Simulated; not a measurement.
# Na3F3 at 4 levels of theory: results, times and hardware

Na3F3 has 6 atoms, and is taken here as neutral and with spin multiplicity 3, which need not be its ground state. A run at the MP2/def2-TZVP level (189 basis functions) needed 2.9 s, on 4 threads of an Arm Neoverse V1. Every run below took under five minutes.

Neighbour distances: Na–Na 3.45 Å, Na–F 2.02 Å. Single points, run with an electronic-structure code. Settings: def2-TZVP (189 functions); unrestricted; no search from other starts. Each one ran with 4 threads of an Arm Neoverse V1.

| Method | Energy (hartree) | Correlation energy (hartree) | Wall time | Notes |
| --- | --- | --- | --- | --- |
| PBE-D4 | −785.99401 | – | 79 s | started from an earlier run |
| r²SCAN-D4 | −786.39718 | – | 2.2 min | started from an earlier run |
| PBE0-D4 | −785.99449 | – | 31 s |  |
| MP2 | −785.31135 | −1.24437 | 2.9 s | 6 frozen orbitals; density fitting |

No ratio to PBE-D4 is drawn for r²SCAN-D4, PBE0-D4 or MP2, because of different settings or a start from an earlier run.

The MP2 run was launched with `dft run in.yaml --threads 4 --pin off --events-out ev --progress --plain --max-ram 3916MiB`.

Times are wall-clock times, each measured once on a host shared with other jobs, which makes it rough. The program was a development build of December 2026, and later builds may differ in speed. Results belong to these settings; their convergence is not shown here.
